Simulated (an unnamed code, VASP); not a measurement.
How long does HSE06 take for Ga4Sb3P?

The system is a crystal of composition Ga4Sb3P. A run at the HSE06 level (16 atoms, 2×2×2 k mesh) finished in 12 min in VASP, on one NVIDIA H100 GPU and 4 MPI ranks on an AMD EPYC 7R13 (Zen 3).

Cell: 16 atoms, space group P-43m, edges of 8.402 Å, angles of 60°, 26.21 Å³ per atom. Single points with forces and stress, computed with VASP 6.6.1. Settings: no spin polarisation.

Method  Basis                      k mesh  Gap (eV)  Pressure (GPa)  Largest force (eV/Å)  Wall time  Hardware                                               Notes
PBE     PAW (Ga_d, P, Sb), 520 eV  4×4×4   none      2.7             0.036                 16 min     1 MPI rank, Intel Xeon Platinum 8259CL (Cascade Lake)  also fields on a grid
r²SCAN  PAW (Ga_d, P, Sb), 550 eV  4×4×4   0.21      0.7             0.020                 23 min     1 MPI rank, AMD EPYC (Zen 5)
HSE06   PAW (Ga_d, P, Sb), 400 eV  2×2×2   0.64      0.5             0.122                 12 min     1 × NVIDIA H100 + 4 MPI ranks, AMD EPYC 7R13 (Zen 3)   PRECFOCK = Fast

No ratio to PBE is drawn for r²SCAN or HSE06, since the runs differ in hardware and settings. The times of r²SCAN and HSE06 include a first step with PBE, which took 5.9 min and 77 s. A busy host probably lengthened the run of HSE06.

The cell is the same as above. Single points with analysis of states, computed with the unnamed code. Settings: no spin polarisation.

Method  Basis        k mesh  Gap (eV)
PBE     PAW, 420 eV  4×4×4   none
r²SCAN  PAW, 500 eV  4×4×4   0.23
HSE06   PAW, 420 eV  2×2×2   0.61

No ratio to PBE is drawn for r²SCAN or HSE06, since the runs differ in hardware and settings.

Starting cell: 8 atoms, space group P-43m, edges of 6.041 Å, angles of 90°, 27.56 Å³ per atom. Relaxation of cell and atoms, run with the unnamed code. Further output: fields on a grid. Settings: plane waves to 500 eV with PAW; a 4×4×4 k mesh; no spin polarisation. r²SCAN result: relaxed volume 26.48 Å³/atom, gap 0.22 eV.

Each step of the HSE06 (VASP) run was launched with:
    mpirun -np 4 vasp_std > vasp.out

Each time is the wall time of a single run on a shared host, where other jobs can slow it. Other jobs may have used the GPU too. Gaps are read on the k mesh, which can miss the band edges. The results hold for the settings shown, and need not be converged.
